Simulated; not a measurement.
# What PBE and HSE06 cost for RuAl14O24

The system is a supercell of composition RuAl14O24 with a charge of −1 per cell. A run at the HSE06 level (39 atoms, 1×1×1 shifted k mesh) needed 51 s, on 8 threads of an AMD EPYC 9R45 (Zen 5), building on an earlier run.

Cell: 39 atoms, edges of 5.181, 10.361 and 10.361 Å, angles of 55.3°, 8.98 Å³ per atom. Single points with forces, computed with an electronic-structure code. Settings: a 1×1×1 shifted k mesh; spin-polarised; total moment held. Hardware for each run: 8 threads of an AMD EPYC 9R45 (Zen 5).
- LDA (plane waves to 420 eV with PAW (an earlier set)): 2.6 s; gap 0.16 eV, largest force 0.526 eV/Å, net moment 1.00 μB
- PBE (plane waves to 550 eV with PAW (an earlier set)): 4.0 s; gap 0.35 eV, largest force 0.010 eV/Å, net moment 1.00 μB
- r²SCAN (plane waves to 500 eV with PAW (an earlier set)): 13 s; gap 0.67 eV, largest force 0.277 eV/Å, net moment 1.00 μB
- HSE06 (plane waves to 420 eV with PAW (an earlier set); started from an earlier run; also populations, field gradients and analysis of states): 51 s; gap 1.99 eV, largest force 0.797 eV/Å, net moment 1.00 μB

No ratio to PBE is drawn for r²SCAN or HSE06, since the runs differ in settings. The gap is 1.83 eV wider with HSE06 than with LDA.

The HSE06 run was launched with `dft run input.yaml --threads 8 --pin off --max-ram 18841MiB --backend cpu --events-out ev --progress --plain --runs-dir out`.

Times are wall-clock times, each measured once on a host shared with other jobs, which makes it rough. The times of the program are those of a development build of December 2026. With spin, its times can include a search for a lower state. Gaps lie between the cell's highest filled and lowest empty level on the k mesh. The 1×1×1 mesh is coarse, and a denser one would cost more. The results hold for the settings shown, and need not be converged.
